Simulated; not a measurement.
# AlGeSiH5F: results and run times by method

AlGeSiH5F has 9 atoms, and is taken here with a charge of +1 and with spin multiplicity 1. A run at the r²SCAN-D4/def2-SVP level (107 basis functions) took 1.4 s, on 2 threads of an Intel Xeon 6975P-C (Granite Rapids). Every run below took under ten seconds.

Neighbour distances include: Al–Ge 2.66 Å, Ge–F 1.75 Å, Al–Si 2.51 Å, Si–H 1.48 to 1.49 Å. Single points, run with an electronic-structure code. Each run used 2 threads of an Intel Xeon 6975P-C (Granite Rapids).

| Method | Basis | Energy (hartree) | HOMO–LUMO gap (eV) | Wall time | Notes |
| --- | --- | --- | --- | --- | --- |
| r²SCAN-D4 | def2-SVP (107 functions) | −2710.82868 | 2.52 | 1.4 s | no search from other starts |
| HF | STO-3G (46 functions) | −2677.02825 | – | 0.24 s |  |

No cost ratio is given, since the runs differ in settings.

The r²SCAN-D4/def2-SVP run was launched with `dft run input.yaml --threads 2 --pin off --max-ram 4350MiB --events-out events.jsonl --progress --plain --runs-dir runs`.

Each time is the wall time of a single run on a shared host, where other jobs can slow it. The program was a development build of December 2026, and later builds may differ in speed. Unless noted, its times include a search for a lower state from other starts. Results belong to these settings; their convergence is not shown here.
